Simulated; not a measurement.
# The cost of calculations on CH3SSi

CH3SSi (SMILES [CH2-][SiH]=S) has 6 atoms, and is taken here with a charge of −1 and with spin multiplicity 1. A run at the CCSD(T)/def2-TZVPPD level (187 basis functions) finished in 30 s, on 2 threads of an Arm Neoverse V2. Every run below took under a minute.

Neighbour distances: Si–S 2.01 Å, Si–C 1.72 Å, Si–H 1.50 Å, C–H 1.09 Å. Single points, run with an electronic-structure code. Settings: def2-TZVPPD (187 functions). Each one ran with 2 threads of an Arm Neoverse V2.
- PBE-D4: 1.9 s; energy −727.31726 hartree
- r²SCAN-D4: 4.1 s; energy −727.60998 hartree
- B3LYP-D4: 2.8 s; energy −727.73805 hartree
- PBE0-D4: 2.6 s; energy −727.37859 hartree, HOMO–LUMO gap 4.65 eV
- ωB97M-V: 9.0 s; energy −727.62118 hartree
- CCSD(T) (11 frozen orbitals): 30 s; energy −726.67741 hartree, correlation energy −0.53373 hartree

With matching settings and hardware, r²SCAN-D4 took about 2.2 times as long as PBE-D4, ωB97M-V about 4.9 times and CCSD(T) about 16 times.

The CCSD(T) run was launched with `dft run in.yaml --threads 2 --pin off --events-out ev --progress --plain --max-ram 4352MiB`.

Each time is the wall time of a single run on a host shared with other jobs, which makes it rough. The program was a development build of December 2026, and later builds may differ in speed. Unless noted, its times include a search for a lower state from other starts. Results belong to these settings; their convergence is not shown here.
